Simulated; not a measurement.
# The cost of calculations on Sr7Ti8AlHO24

The system is a supercell of composition Sr7Ti8AlHO24. A run at the HSE06 level (41 atoms, 1×1×1 shifted k mesh) finished in 93 s, on 7 threads of an Arm Neoverse V2. Every run below took under five minutes.

Cell: 41 atoms, edges of 7.783 Å, angles of 90°, 11.50 Å³ per atom. Single points with forces, populations and analysis of states, run with an electronic-structure code. Settings: a 1×1×1 shifted k mesh; no spin polarisation; symmetry off. Each run used 7 threads of an Arm Neoverse V2.

| Method | Basis | Gap (eV) | Largest force (eV/Å) | Wall time |
| --- | --- | --- | --- | --- |
| r²SCAN | PAW, 500 eV | 2.51 | 0.344 | 16 s |
| HSE06 | PAW, 420 eV | 3.61 | 0.337 | 93 s |

No ratio is drawn from the two times, since the runs differ in settings.

Times are wall-clock times, each measured once on a host shared with other jobs, which makes it rough. The times of the program are those of a development build of December 2026. Gaps lie between the cell's highest filled and lowest empty level on the k mesh. The 1×1×1 mesh is coarse, and a denser one would cost more. The results hold for the settings shown, and need not be converged.
